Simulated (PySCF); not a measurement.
# What r²SCAN and TPSSh cost for C13H13Gd

C13H13Gd has 27 atoms, and is taken here as neutral and with spin multiplicity 1. A run at the TPSSh level (280 basis functions) needed 49 s in PySCF, on 8 threads of an Arm Neoverse V1, building on an earlier run.

Neighbour distances: Gd–C 2.60 to 2.71 Å, C–C 1.43 Å, C–H 1.10 Å. Single points with forces, computed with PySCF 2.14.0. Settings: Gd lcecp-1-SVP with ECP53, C def2-SVP, H def2-SVP (280 functions); density fitting; 7 f electrons in the core, outside the multiplicity; started from an earlier run. Each one ran with 8 threads of an Arm Neoverse V1.
- r²SCAN: 42 s; energy −538.53918 hartree, HOMO–LUMO gap 3.76 eV, dipole 1.26 D
- HF: 17 s; energy −534.97246 hartree, HOMO–LUMO gap 9.12 eV, dipole 1.62 D
- TPSSh: 49 s; energy −538.87604 hartree, HOMO–LUMO gap 4.19 eV, dipole 1.21 D
- ωB97X: 39 s; energy −538.67817 hartree, HOMO–LUMO gap 8.81 eV, dipole 1.36 D

No ratio to r²SCAN is drawn for TPSSh or ωB97X, because of a start from an earlier run.

The TPSSh run was launched with `OMP_NUM_THREADS=8 python run.py`.

Each time is the wall time of a single run on a shared host, where other jobs can slow it. The results hold for the settings shown, and need not be converged.
